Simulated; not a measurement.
# Si18N24H at 3 levels of theory: results, times and hardware

The system is a supercell of composition Si18N24H. A run at the HSE06 level (43 atoms, 1×1×1 shifted k mesh) finished in 20 s, on one NVIDIA H100 GPU and 5 threads of an AMD EPYC 7R13 (Zen 3), building on an earlier run.

Cell: 43 atoms, edges of 7.663, 7.663 and 8.778 Å, angles of 90°, 90° and 120°, 10.38 Å³ per atom. Single points with forces, run with an electronic-structure code. Settings: spin-polarised; total moment held. Each run used one NVIDIA H100 GPU and 5 threads of an AMD EPYC 7R13 (Zen 3).

| Method | Basis | k mesh | Gap (eV) | Largest force (eV/Å) | Net moment (μB) | Wall time | Notes |
| --- | --- | --- | --- | --- | --- | --- | --- |
| PBE | PAW (an earlier set), 420 eV | 2×2×2 shifted | 2.71 | 0.165 | 1.00 | 8.0 s | started from an earlier run; also populations, field gradients and analysis of states |
| r²SCAN | PAW (an earlier set), 500 eV | 1×1×1 shifted | 3.47 | 0.079 | 1.00 | 8.3 s |  |
| HSE06 | PAW (an earlier set), 420 eV | 1×1×1 shifted | 4.47 | 0.087 | 1.00 | 20 s | started from an earlier run; also populations, field gradients and analysis of states |

No ratio to PBE is drawn for r²SCAN or HSE06, since the runs differ in settings.

Each time is the wall time of a single run on a shared host, where other jobs can slow it. Other jobs may have used the GPU too. The program was a development build of December 2026, and later builds may differ in speed. With spin, its times can include a search for a lower state. Gaps lie between the cell's highest filled and lowest empty level on the k mesh. The 1×1×1 mesh is coarse, and a denser one would cost more. Results belong to these settings; their convergence is not shown here.
